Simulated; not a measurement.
CH5BGeO at 11 levels of theory: results, times and hardware

CH5BGeO (SMILES O=C[BH][GeH3]) has 9 atoms, and is taken here as neutral and with spin multiplicity 1. A run at the CCSD(T)/def2-TZVPP level (211 basis functions) needed 3.0 min, on 2 threads of an Arm Neoverse V1. Every run below took under five minutes.

Neighbour distances include: B–Ge 2.06 Å, C–O 1.22 Å, B–C 1.54 Å, Ge–H 1.54 Å. Single points, run with an electronic-structure code. Each run used 2 threads of an Arm Neoverse V1.

Method     Basis                       Energy (hartree)  Correlation energy (hartree)  HOMO–LUMO gap (eV)  Dipole (D)  Wall time  Notes
LDA        def2-TZVPP (211 functions)  −2213.81212       –                             3.47                –           1.8 s
BLYP-D4    def2-TZVPP (211 functions)  −2218.21212       –                             3.65                –           3.1 s
B97M-V     def2-TZVPP (211 functions)  −2217.78969       –                             4.18                –           16 s
r²SCAN-D4  def2-TZVPP (211 functions)  −2218.09818       –                             4.07                1.92        7.0 s      also forces
HSE06-D4   def2-TZVPP (211 functions)  −2217.75083       –                             5.12                –           4.8 s
LC-ωPBE    def2-TZVPP (211 functions)  −2217.81518       –                             10.93               –           4.0 s
PBE0-D4    def2-TZVPP (211 functions)  −2217.75848       –                             5.90                –           3.9 s
PBE-QIDH   def2-TZVPP (211 functions)  −2217.40167       –                             –                   –           8.5 s      12 frozen orbitals
MP2        def2-QZVPP (410 functions)  −2216.78516       −1.04816                      –                   –           33 s       12 frozen orbitals
RPA@PBE    def2-TZVPP (211 functions)  −2216.85341       −1.23559                      –                   –           7.0 s      12 frozen orbitals
CCSD(T)    def2-TZVPP (211 functions)  −2216.50063       −0.81194                      –                   –           3.0 min    12 frozen orbitals

At the same numerical settings on the same kind of machine, PBE-QIDH/def2-TZVPP took about 4.7 times as long as LDA/def2-TZVPP, RPA@PBE/def2-TZVPP about 3.9 times and CCSD(T)/def2-TZVPP about 100 times. No ratio to LDA/def2-TZVPP is drawn for r²SCAN-D4/def2-TZVPP or MP2/def2-QZVPP, since the runs differ in settings.

The CCSD(T)/def2-TZVPP run was launched with:
    dft run in.yaml --threads 2 --pin off --events-out ev --progress --plain --max-ram 4352MiB

Each time is the wall time of a single run on a host shared with other jobs, which makes it rough. The times of the program are those of a development build of December 2026. Unless noted, its times include a search for a lower state from other starts. Results belong to these settings; their convergence is not shown here.
